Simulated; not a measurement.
# Timings for Si2N2H6O: B97 and ωB97

Si2N2H6O has 11 atoms, and is taken here with a charge of −1 and with spin multiplicity 2. A run at the ωB97/def2-TZVPP level (261 basis functions) finished in 60 s, on 4 threads of an Arm Neoverse V1. Every run below took under five minutes.

Neighbour distances include: Si–Si 2.52 Å, Si–O 1.64 Å, Si–N 1.73 Å, Si–H 1.48 to 1.49 Å. Single point with forces, run with an electronic-structure code. Settings: 6-31++G** (134 functions); unrestricted. B97 took 71 s on 4 threads of an Arm Neoverse V1. Result: energy −767.26792 hartree.

Another geometry was used too. Neighbour distances include: Si–Si 2.57 Å, Si–O 1.53 Å, Si–N 1.67 to 1.86 Å, Si–H 1.59 to 1.71 Å. The geometry need not be a minimum. Single point, computed with an electronic-structure code. Settings: def2-TZVPP (261 functions); restricted open-shell. ωB97 took 60 s on 4 threads of an Arm Neoverse V1. Result: energy −767.34533 hartree.

The ωB97/def2-TZVPP run was launched with `dft run in.yaml --threads 4 --pin off --events-out ev --progress --plain --max-ram 10444MiB`.

Times are wall-clock times, each measured once on a host shared with other jobs, which makes it rough. The times of the program are those of a development build of December 2026. Unless noted, its times include a search for a lower state from other starts. Results belong to these settings; their convergence is not shown here.
